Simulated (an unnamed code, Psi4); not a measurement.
# How long does CCSD take for CH5B?

CH5B (SMILES [BH2-]C) has 7 atoms, and is taken here with a charge of −1 and with spin multiplicity 4, which need not be its ground state. A run at the CCSD/def2-SVPD level (80 basis functions) needed 33 s in Psi4, on 1 thread of an Intel Xeon 6975P-C (Granite Rapids).

Neighbour distances: B–C 1.64 Å, C–H 1.10 to 1.11 Å, B–H 1.24 to 1.25 Å. Single points, run with the unnamed code. Settings: STO-3G (15 functions); unrestricted. Each run used 1 thread of an Arm Neoverse V1.

| Method | Energy (hartree) | Correlation energy (hartree) | Notes |
| --- | --- | --- | --- |
| PBE | −64.33834 | – |  |
| revPBE | −64.43745 | – |  |
| r²SCAN | −64.39842 | – |  |
| HF | −63.88967 | – |  |
| B3LYP | −64.44861 | – |  |
| HSE06 | −64.33725 | – |  |
| PBE0 | −64.34260 | – |  |
| B2PLYP | −64.26999 | – | 2 frozen orbitals |
| MP2 | −63.95985 | −0.07018 | 2 frozen orbitals |
| RPA@PBE | −64.08652 | −0.24009 | 2 frozen orbitals |
| BCCD(T) | −64.02927 | −0.13960 | 2 frozen orbitals |
| full CI | −64.03150 | – | 2 frozen orbitals |

No ratio to PBE is drawn for the higher levels, because of different settings or searches for a lower state. MP2 gives 50 % of the correlation energy of BCCD(T).

The geometry is the same as above. Single points, run with Psi4 1.11. Settings: def2-SVPD (80 functions); unrestricted.

| Method | Energy (hartree) | Correlation energy (hartree) | Wall time | Hardware | Notes |
| --- | --- | --- | --- | --- | --- |
| BLYP | −65.60472 | – | 26 s | 1 thread, AMD EPYC 9R45 (Zen 5) |  |
| r²SCAN | −65.60603 | – | 74 s | 1 thread, AMD EPYC 9R45 (Zen 5) | also forces |
| HF | −65.13096 | – | 3.6 s | 1 thread, Intel Xeon 6975P-C (Granite Rapids) | also forces |
| PBE0 | −65.55973 | – | 25 s | 1 thread, AMD EPYC 9R45 (Zen 5) |  |
| MP2 | −65.38151 | −0.25055 | 4.2 s | 1 thread, Intel Xeon 6975P-C (Granite Rapids) | 2 frozen orbitals |
| CCSD | −65.42065 | −0.28969 | 33 s | 1 thread, Intel Xeon 6975P-C (Granite Rapids) | 2 frozen orbitals |

With matching settings and hardware, CCSD took about 7.8 times as long as MP2. The highest filled level lies above zero in at least one run, where the extra charge is then held only by the finite basis. MP2 gives 86 % of the correlation energy of CCSD. The T1 diagnostic reaches 0.049, so coupled cluster is less dependable here than usual.

The CCSD/def2-SVPD run was launched with `psi4 -i input.dat -o output.dat -n 1`.

Times are wall-clock times, each measured once on a shared host, where other jobs can slow it. Results belong to these settings; their convergence is not shown here.
